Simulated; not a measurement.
Si7HO16: results and run times by method

The system is a supercell of composition Si7HO16 with a charge of −3 per cell. A run at the HSE06 level (24 atoms, 1×1×1 shifted k mesh) finished in 20 s, on 8 threads of an Intel Xeon at 2.5 GHz (Skylake/Cascade Lake), building on an earlier run. Every run below took under a minute.

Cell: 24 atoms, edges of 8.726, 8.726 and 7.186 Å, angles of 65.7°, 65.7° and 48.6°, 15.27 Å³ per atom. Single points with forces, run with an electronic-structure code. Settings: a 1×1×1 shifted k mesh; no spin polarisation. Each one ran with 8 threads of an Intel Xeon at 2.5 GHz (Skylake/Cascade Lake).

Method  Basis                         Gap (eV)  Largest force (eV/Å)  Wall time  Notes
LDA     PAW (an earlier set), 420 eV  4.18      0.674                 3.5 s
PBE     PAW (an earlier set), 550 eV  4.37      0.037                 4.8 s
r²SCAN  PAW (an earlier set), 500 eV  4.89      0.611                 7.2 s
HSE06   PAW (an earlier set), 420 eV  6.02      0.838                 20 s       started from an earlier run; also populations and analysis of states

No ratio to PBE is drawn for r²SCAN or HSE06, since the runs differ in settings. From LDA to HSE06 the gap goes from 4.18 to 6.02 eV.

The HSE06 run was launched with:
    dft run input.yaml --threads 8 --pin off --max-ram 19783MiB --backend cpu --events-out ev --progress --plain --runs-dir out

Each time is the wall time of a single run on a shared host, where other jobs can slow it. The program was a development build of December 2026, and later builds may differ in speed. Gaps lie between the cell's highest filled and lowest empty level on the k mesh. The 1×1×1 mesh is coarse, and a denser one would cost more. The results hold for the settings shown, and need not be converged.
